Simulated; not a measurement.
The cost of calculations on C4H17NO4SiTi

C4H17NO4SiTi has 28 atoms, and is taken here as neutral and with spin multiplicity 1. A run at the MP2/def2-TZVPP level needed 31 s, on 8 threads of an Intel Xeon Platinum 8488C (Sapphire Rapids). Every run below took under a minute.

Neighbour distances include: Ti–O 1.77 to 1.83 Å, Ti–N 2.33 Å, Si–N 1.78 Å, C–O 1.38 Å. The geometry comes from a search for a transition state. Single points, run with an electronic-structure code. Settings: def2-TZVPP. Hardware for each run: 8 threads of an Intel Xeon Platinum 8488C (Sapphire Rapids).

Method     Energy (hartree)  Dipole (D)  Wall time  Notes
LDA        −1650.39450       1.60        7.8 s      also forces
PBE-D4     −1656.74982       1.41        12 s       also forces
B97M-V     −1657.32229       1.29        29 s       also forces
r²SCAN-D4  −1657.38722       1.32        17 s       also forces
B3LYP-D4   −1657.79983       1.28        22 s       also forces
PBE0-D4    −1656.80393       1.22        22 s       also forces
ωB97M-V    −1657.39619       1.21        38 s       also forces
B2PLYP     −1657.02706       –           32 s
MP2        −1655.48027       –           31 s

At the same numerical settings on the same kind of machine, r²SCAN-D4 took about 1.4 times as long as PBE-D4, and ωB97M-V about 3.1 times. No ratio to PBE-D4 is drawn for B2PLYP or MP2, since the runs differ in settings.

The MP2 run was launched with:
    dft run input.yaml --threads 8 --pin off --max-ram 18432MiB --backend cpu --events-out ev --progress --plain --runs-dir out

Each time is the wall time of a single run on a shared host, where other jobs can slow it. The times of the program are those of a development build of December 2026. Unless noted, its times include a search for a lower state from other starts. Results belong to these settings; their convergence is not shown here.
